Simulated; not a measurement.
# C3H5BrO at 4 levels of theory: results, times and hardware

C3H5BrO (SMILES CCC(=O)Br) has 10 atoms, and is taken here as neutral and with spin multiplicity 1. A run at the CCSD(T)/def2-SVP level (113 basis functions) finished in 21 s, on 2 threads of an Intel Xeon at 2.7 GHz. Every run below took under a minute.

Neighbour distances: C–Br 2.00 Å, C–O 1.18 Å, C–C 1.51 to 1.52 Å, C–H 1.10 Å. Single points, computed with an electronic-structure code. Hardware for each run: 2 threads of an Intel Xeon at 2.7 GHz.
- PBE0 (def2-TZVPD, 253 functions; also forces): 15 s; energy −2766.27457 hartree, HOMO–LUMO gap 7.04 eV, dipole 3.05 D
- MP2 (def2-TZVPP, 242 functions; 13 frozen orbitals): 7.8 s; energy −2764.88869 hartree, correlation energy −1.01295 hartree
- CCSD(T) (def2-SVP, 113 functions; 13 frozen orbitals): 21 s; energy −2764.22847 hartree, correlation energy −0.89071 hartree

No ratio to PBE0/def2-TZVPD is drawn for MP2/def2-TZVPP or CCSD(T)/def2-SVP, since the runs differ in settings.

Another geometry was used too. Neighbour distances: C–Br 1.99 Å, C–O 1.18 Å, C–C 1.49 to 1.52 Å, C–H 1.09 Å. Single point, run with an electronic-structure code. Settings: def2-SVP (113 functions); no search from other starts. r²SCAN-D4 took 2.3 s on 2 threads of an Intel Xeon at 2.7 GHz. Result: energy −2766.14924 hartree.

The CCSD(T)/def2-SVP run was launched with `dft run input.yaml --threads 2 --pin off --max-ram 4350MiB --events-out events.jsonl --progress --plain --runs-dir runs`.

Times are wall-clock times, each measured once on a host shared with other jobs, which makes it rough. The times of the program are those of a development build of December 2026. Unless noted, its times include a search for a lower state from other starts. Results belong to these settings; their convergence is not shown here.
